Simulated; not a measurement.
The cost of calculations on GaSiH5SO

GaSiH5SO (SMILES [SiH3][O][GaH][SH]) has 9 atoms, and is taken here as neutral and with spin multiplicity 1. A run at the CCSD(T)/def2-QZVPP level (436 basis functions) needed 21 s, on one NVIDIA H100 GPU and 2 threads of an AMD EPYC 7R13 (Zen 3). Every run below took under a minute.

Neighbour distances include: Ga–S 2.19 Å, Ga–O 1.78 Å, Si–O 1.63 Å, Ga–H 1.55 Å. Single points, run with an electronic-structure code.

Method        Basis                         Energy (hartree)  Correlation energy (hartree)  HOMO–LUMO gap (eV)  Dipole (D)  Wall time  Hardware                                            Notes
LDA           def2-TZVPP (233 functions)    −2684.79156       –                             4.66                –           1.9 s      2 threads, AMD EPYC 7R13 (Zen 3)
BLYP-D4       def2-TZVPP (233 functions)    −2690.98846       –                             4.68                –           2.9 s      2 threads, AMD EPYC 7R13 (Zen 3)
B97M-V        def2-TZVPP (233 functions)    −2690.36280       –                             5.22                –           9.5 s      2 threads, AMD EPYC 7R13 (Zen 3)
r²SCAN-D4     def2-TZVPP (233 functions)    −2690.82845       –                             5.35                0.35        6.5 s      2 threads, AMD EPYC 7R13 (Zen 3)                    also forces
HF            ANO-RCC-VTZP (211 functions)  −2708.36564       –                             –                   –           4.7 s      2 threads, AMD EPYC 7R13 (Zen 3)
CAM-B3LYP-D4  def2-TZVPP (233 functions)    −2691.04754       –                             8.99                –           6.5 s      2 threads, AMD EPYC 7R13 (Zen 3)
HSE06-D4      def2-TZVPP (233 functions)    −2690.31482       –                             6.02                –           5.5 s      2 threads, AMD EPYC 7R13 (Zen 3)
PBE0-D4       def2-TZVPP (233 functions)    −2690.33343       –                             6.79                –           4.5 s      2 threads, AMD EPYC 7R13 (Zen 3)
PBE-QIDH      def2-TZVPP (233 functions)    −2689.81493       –                             –                   –           8.0 s      2 threads, AMD EPYC 7R13 (Zen 3)                    20 frozen orbitals
RPA@PBE       def2-TZVPP (233 functions)    −2688.85374       −1.27106                      –                   –           6.0 s      2 threads, AMD EPYC 7R13 (Zen 3)                    20 frozen orbitals
CCSD(T)       def2-TZVPP (233 functions)    −2688.49464       −0.83464                      –                   –           11 s       1 × NVIDIA H100 + 2 threads, AMD EPYC 7R13 (Zen 3)  20 frozen orbitals
CCSD(T)       def2-QZVPP (436 functions)    −2688.83327       −1.10820                      –                   –           21 s       1 × NVIDIA H100 + 2 threads, AMD EPYC 7R13 (Zen 3)  20 frozen orbitals

With matching settings and hardware, PBE0-D4/def2-TZVPP took about 2.3 times as long as LDA/def2-TZVPP, PBE-QIDH/def2-TZVPP about 4.2 times and RPA@PBE/def2-TZVPP about 3.1 times. No ratio to LDA/def2-TZVPP is drawn for r²SCAN-D4/def2-TZVPP, CCSD(T)/def2-TZVPP or CCSD(T)/def2-QZVPP, since the runs differ in hardware or settings.

The CCSD(T)/def2-QZVPP run was launched with:
    dft run in.yaml --threads 2 --pin off --events-out ev --progress --plain --max-ram 32768MiB --backend cuda --devices 0, --max-vram 18GiB

Times are wall-clock times, each measured once on a shared host, where other jobs can slow it. Other jobs may have used the GPU too. The program was a development build of December 2026, and later builds may differ in speed. Unless noted, its times include a search for a lower state from other starts. Results belong to these settings; their convergence is not shown here.
